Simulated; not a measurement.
# What r²SCAN and CCSD(T) cost for C5H7F3N

C5H7F3N (SMILES CC#CC([NH3+])C(F)(F)F) has 16 atoms, and is taken here with a charge of +1 and with spin multiplicity 1. A run at the CCSD(T)/def2-SVP level (161 basis functions) took 19 s, on 4 threads of an Intel Xeon 6975P-C (Granite Rapids).

Neighbour distances include: C–F 1.32 to 1.36 Å, C–N 1.54 Å, C–C 1.23 to 1.56 Å, N–H 1.04 Å. Single points, computed with an electronic-structure code. Each one ran with 4 threads of an Intel Xeon 6975P-C (Granite Rapids).

| Method | Basis | Energy (hartree) | Correlation energy (hartree) | Wall time | Notes |
| --- | --- | --- | --- | --- | --- |
| MP2 | def2-TZVPP (377 functions) | −547.87116 | −1.75016 | 7.2 s | 9 frozen orbitals |
| CCSD(T) | def2-SVP (161 functions) | −546.94633 | −1.47632 | 19 s | 9 frozen orbitals |

No ratio is drawn from the two times, since the runs differ in settings.

Another geometry was used too. Neighbour distances include: C–F 1.31 to 1.34 Å, C–N 1.51 Å, C–C 1.20 to 1.55 Å, N–H 1.03 Å. Single point, run with an electronic-structure code. Settings: def2-SVP (161 functions); no search from other starts. r²SCAN-D4 took 1.0 s on 4 threads of an Intel Xeon 6975P-C (Granite Rapids). Result: energy −548.03652 hartree.

The CCSD(T)/def2-SVP run was launched with `dft run input.yaml --threads 4 --pin off --max-ram 7830MiB --events-out events.jsonl --progress --plain --runs-dir runs`.

Times are wall-clock times, each measured once on a host shared with other jobs, which makes it rough. The times of the program are those of a development build of December 2026. Unless noted, its times include a search for a lower state from other starts. Results belong to these settings; their convergence is not shown here.
